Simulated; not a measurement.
# How long does PBE-QIDH take for C6H16B2Br2?

C6H16B2Br2 has 26 atoms, and is taken here with a charge of +1 and with spin multiplicity 2. A run at the PBE-QIDH/ANO-RCC-VTZP level (550 basis functions) finished in 15 s, on one NVIDIA H100 GPU and 11 threads of an AMD EPYC 7R13 (Zen 3). Every run below took under a minute.

Neighbour distances: B–Br 2.16 to 2.18 Å, C–C 1.52 to 1.53 Å, B–C 1.57 Å, C–H 1.09 to 1.10 Å. Single point with forces, run with an electronic-structure code. Settings: STO-3G (92 functions); unrestricted. r²SCAN50 took 8.0 s on 11 threads of an AMD EPYC 7R13 (Zen 3). Result: energy −5376.70236 hartree.

Another geometry was used too. Neighbour distances: B–Br 2.14 to 2.21 Å, C–C 1.47 to 1.58 Å, B–C 1.52 to 1.63 Å, C–H 1.01 to 1.18 Å. The geometry need not be a minimum. Single point, run with an electronic-structure code. Settings: ANO-RCC-VTZP (550 functions); unrestricted; no search from other starts. PBE-QIDH (26 frozen orbitals) took 15 s on one NVIDIA H100 GPU and 11 threads of an AMD EPYC 7R13 (Zen 3). Result: energy −5498.71966 hartree.

The PBE-QIDH/ANO-RCC-VTZP run was launched with `dft run in.yaml --threads 11 --pin off --events-out ev --progress --plain --max-ram 174080MiB --backend cuda --devices 0, --max-vram 75GiB`.

Each time is the wall time of a single run on a host shared with other jobs, which makes it rough. The times of the program are those of a development build of December 2026. Unless noted, its times include a search for a lower state from other starts. Results belong to these settings; their convergence is not shown here.
